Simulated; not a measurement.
Timings for CH6ClGaSn: HF and r²SCAN

CH6ClGaSn has 10 atoms, and is taken here as neutral and with spin multiplicity 1. A run at the r²SCAN-D4/def2-SVP level (120 basis functions) finished in 1.5 s, on 2 threads of an Intel Xeon 6975P-C (Granite Rapids).

Neighbour distances include: Ga–Sn 2.98 Å, Sn–Cl 2.82 Å, Sn–C 2.23 Å, Ga–Cl 2.12 Å. Single points, run with an electronic-structure code. Hardware for each run: 2 threads of an Intel Xeon 6975P-C (Granite Rapids).

Method     Basis                     Energy (hartree)  HOMO–LUMO gap (eV)  Wall time  Notes
r²SCAN-D4  def2-SVP (120 functions)  −2640.68265       3.01                1.5 s      no search from other starts; core potential
HF         STO-3G (65 functions)     −8359.70113       –                   0.81 s

No cost ratio is given, since the runs differ in settings.

The r²SCAN-D4/def2-SVP run was launched with:
    dft run input.yaml --threads 2 --pin off --max-ram 4350MiB --events-out events.jsonl --progress --plain --runs-dir runs

Times are wall-clock times, each measured once on a host shared with other jobs, which makes it rough. The times of the program are those of a development build of December 2026. Unless noted, its times include a search for a lower state from other starts. The results hold for the settings shown, and need not be converged.
